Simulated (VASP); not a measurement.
What PBE and HSE06 cost for CuAlSe2

The system is a crystal of composition CuAlSe2. A run at the HSE06 level (4 atoms, 4×4×4 k mesh) finished in 37 min in VASP, with 1 MPI rank on an AMD EPYC 7R13 (Zen 3).

Cell: 4 atoms, space group P-4m2, edges of 3.912, 3.912 and 5.637 Å, angles of 90°, 21.57 Å³ per atom. Single points with forces and stress, run with VASP 6.6.1.

Method   Basis                     k mesh  Gap (eV)  Pressure (GPa)  Largest force (eV/Å)  Wall time  Hardware                                                 Notes
PBE+SOC  PAW (Al, Cu, Se), 600 eV  6×6×4   –         2.3             0.085                 6.2 min    1 MPI rank, Intel Xeon Platinum 8375C (Ice Lake)         noncollinear spin; also populations and fields on a grid
HSE06    PAW (Al, Cu, Se), 520 eV  4×4×4   1.90      0.7             0.250                 37 min     1 MPI rank, AMD EPYC 7R13 (Zen 3)                        no spin polarisation
PBE0     PAW (Al, Cu, Se), 520 eV  4×4×4   2.60      0.6             0.249                 29 min     1 MPI rank, Intel Xeon Platinum 8488C (Sapphire Rapids)  no spin polarisation; also fields on a grid

No ratio to PBE+SOC is drawn for HSE06 or PBE0, since the runs differ in hardware and settings. The times of HSE06 and PBE0 include a first step with PBE, which took 29 s and 19 s.

The starting cell is the same as above. Relaxation of cell and atoms, run with VASP 6.6.1. Settings: plane waves to 600 eV with PAW (Al, Cu, Se); a 4×4×4 k mesh; no spin polarisation. HSE06 took 73 min with 4 MPI ranks on an Intel Xeon Platinum 8488C (Sapphire Rapids). Result: relaxed volume 21.87 Å³/atom, gap 1.89 eV.

The time of HSE06 includes a first relaxation with PBE, which took 47 s.

Each step of the HSE06 (single point) run was launched with:
    mpirun -np 1 vasp_std > vasp.out

Times are wall-clock times, each measured once on a host shared with other jobs, which makes it rough. Gaps are read on the k mesh, which can miss the band edges. Results belong to these settings; their convergence is not shown here.
